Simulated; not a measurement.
How long does r²SCAN take for C2H4Na?

C2H4Na has 7 atoms, and is taken here as neutral and with spin multiplicity 2. A run at the r²SCAN-D4/def2-SVP level (63 basis functions) finished in 5.7 s, on 1 thread of an AMD EPYC (Zen 3).

Neighbour distances: Na–C 2.39 to 3.00 Å, C–C 1.30 Å, Na–H 1.62 Å, C–H 1.07 to 1.09 Å. Single points, computed with an electronic-structure code. Settings: unrestricted. Each one ran with 1 thread of an AMD EPYC (Zen 3).

Method     Basis                    Energy (hartree)  Wall time  Notes
r²SCAN-D4  def2-SVP (63 functions)  −240.55065        5.7 s      no search from other starts
HF         STO-3G (23 functions)    −236.75135        0.69 s

No cost ratio is given, since the runs differ in settings. ⟨S²⟩ of the unrestricted determinant reaches 1.10, against 0.75 for a pure spin state.

The r²SCAN-D4/def2-SVP run was launched with:
    dft run input.yaml --threads 1 --pin off --max-ram 2610MiB --events-out events.jsonl --progress --plain --runs-dir runs

Each time is the wall time of a single run on a host shared with other jobs, which makes it rough. The program was a development build of December 2026, and later builds may differ in speed. Unless noted, its times include a search for a lower state from other starts. The results hold for the settings shown, and need not be converged.
